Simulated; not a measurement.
The cost of calculations on CH5BFNO

CH5BFNO (SMILES CNB(O)F) has 10 atoms, and is taken here as neutral and with spin multiplicity 1. A run at the CCSD(T)/def2-TZVPP level (225 basis functions) took 1.7 min, on 4 threads of an Arm Neoverse V1.

Neighbour distances include: B–F 1.34 Å, C–N 1.44 Å, B–O 1.37 Å, B–N 1.41 Å. Single points, computed with an electronic-structure code. Each run used 4 threads of an Arm Neoverse V1.

Method     Basis                       Energy (hartree)  Correlation energy (hartree)  HOMO–LUMO gap (eV)  Dipole (D)  Wall time  Notes
BLYP-D4    def2-TZVPP (225 functions)  −296.00651        –                             5.42                –           1.5 s
revPBE-D4  def2-TZVPP (225 functions)  −295.98368        –                             5.58                –           1.5 s
B97M-V     def2-TZVPP (225 functions)  −296.00984        –                             6.21                –           7.0 s
r²SCAN-D4  def2-TZVPP (225 functions)  −295.91873        –                             6.63                3.50        3.5 s      also forces
HSE06-D4   def2-TZVPP (225 functions)  −295.73413        –                             7.07                –           2.2 s
LC-ωPBE    def2-TZVPP (225 functions)  −295.89252        –                             12.68               –           1.9 s
PBE0-D4    def2-TZVPP (225 functions)  −295.74876        –                             7.84                –           2.0 s
PBE-QIDH   def2-TZVPP (225 functions)  −295.70859        –                             –                   –           3.7 s      5 frozen orbitals
MP2        def2-QZVPP (435 functions)  −295.56359        −1.04386                      –                   –           16 s       5 frozen orbitals
RPA@PBE    def2-TZVPP (225 functions)  −295.96683        −1.51378                      –                   –           4.2 s      5 frozen orbitals
CCSD(T)    def2-TZVPP (225 functions)  −295.53175        −1.02597                      –                   –           1.7 min    5 frozen orbitals

With matching settings and hardware, PBE-QIDH/def2-TZVPP took about 2.5 times as long as BLYP-D4/def2-TZVPP, RPA@PBE/def2-TZVPP about 2.8 times and CCSD(T)/def2-TZVPP about 69 times. No ratio to BLYP-D4/def2-TZVPP is drawn for r²SCAN-D4/def2-TZVPP or MP2/def2-QZVPP, since the runs differ in settings.

The CCSD(T)/def2-TZVPP run was launched with:
    dft run in.yaml --threads 4 --pin off --events-out ev --progress --plain --max-ram 10444MiB

Times are wall-clock times, each measured once on a shared host, where other jobs can slow it. The times of the program are those of a development build of December 2026. Unless noted, its times include a search for a lower state from other starts. Results belong to these settings; their convergence is not shown here.
